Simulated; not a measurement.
Timings for CF2O: HF and r²SCAN

CF2O (SMILES [F-].[O+]#CF) has 4 atoms, and is taken here as neutral and with spin multiplicity 1. A run at the r²SCAN-D4/def2-SVP level (56 basis functions) needed 0.75 s, on 2 threads of an Arm Neoverse V1. Every run below took under ten seconds.

Neighbour distances: C–F 1.28 Å, C–O 1.15 Å. No bond of normal length joins CFO and F, which come within 1.74 Å. Single points, run with an electronic-structure code. Each run used 2 threads of an Arm Neoverse V1.

Method     Basis                    Energy (hartree)  Wall time  Notes
r²SCAN-D4  def2-SVP (56 functions)  −312.44584        0.75 s     no search from other starts
HF         STO-3G (20 functions)    −307.03181        0.08 s

No ratio is drawn from the two times, since the runs differ in settings.

The r²SCAN-D4/def2-SVP run was launched with:
    dft run input.yaml --threads 2 --pin off --max-ram 4350MiB --events-out events.jsonl --progress --plain --runs-dir runs

Each time is the wall time of a single run on a host shared with other jobs, which makes it rough. The times of the program are those of a development build of December 2026. Unless noted, its times include a search for a lower state from other starts. The results hold for the settings shown, and need not be converged.
